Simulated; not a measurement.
# The cost of calculations on CF6Sn

CF6Sn (SMILES F[C](F)(F)[Sn]([F])([F])[F]) has 8 atoms, and is taken here as neutral and with spin multiplicity 1. A run at the CCSD(T)/def2-SVP level (124 basis functions) needed 24 s, on 4 threads of an Arm Neoverse V2. Every run below took under a minute.

Neighbour distances: Sn–F 1.89 Å, Sn–C 2.20 Å, C–F 1.33 Å. Single points, run with an electronic-structure code. Settings: core potential. Each run used 4 threads of an Arm Neoverse V2.

| Method | Basis | Energy (hartree) | Correlation energy (hartree) | HOMO–LUMO gap (eV) | Dipole (D) | Wall time | Notes |
| --- | --- | --- | --- | --- | --- | --- | --- |
| LDA | def2-TZVPP (267 functions) | −847.39118 | – | 4.87 | – | 1.3 s |  |
| BLYP-D4 | def2-TZVPP (267 functions) | −851.75882 | – | 4.91 | – | 1.9 s |  |
| B97M-V | def2-TZVPP (267 functions) | −851.62852 | – | 5.59 | – | 8.0 s |  |
| r²SCAN-D4 | def2-TZVPP (267 functions) | −851.66672 | – | 5.55 | 2.06 | 4.4 s | also forces |
| CAM-B3LYP-D4 | def2-TZVPP (267 functions) | −851.68494 | – | 9.92 | – | 4.0 s |  |
| HSE06-D4 | def2-TZVPP (267 functions) | −851.21306 | – | 6.74 | – | 3.8 s |  |
| PBE0-D4 | def2-TZVPP (267 functions) | −851.23995 | – | 7.52 | – | 3.5 s |  |
| PBE-QIDH | def2-TZVPP (267 functions) | −850.96030 | – | – | – | 7.0 s | 11 frozen orbitals |
| MP2 | def2-TZVPP (267 functions) | −850.17626 | −1.96146 | – | – | 4.6 s | 11 frozen orbitals |
| RPA@PBE | def2-TZVPP (267 functions) | −850.95820 | −2.87369 | – | – | 7.5 s | 11 frozen orbitals |
| CCSD(T) | def2-SVP (124 functions) | −848.76794 | −1.38438 | – | – | 24 s | 11 frozen orbitals |

With matching settings and hardware, PBE-QIDH/def2-TZVPP took about 5.4 times as long as LDA/def2-TZVPP, MP2/def2-TZVPP about 3.5 times and RPA@PBE/def2-TZVPP about 5.8 times. No ratio to LDA/def2-TZVPP is drawn for r²SCAN-D4/def2-TZVPP or CCSD(T)/def2-SVP, since the runs differ in settings.

The CCSD(T)/def2-SVP run was launched with `dft run in.yaml --threads 4 --pin off --events-out ev --progress --plain --max-ram 11315MiB`.

Times are wall-clock times, each measured once on a host shared with other jobs, which makes it rough. The program was a development build of December 2026, and later builds may differ in speed. Unless noted, its times include a search for a lower state from other starts. Results belong to these settings; their convergence is not shown here.
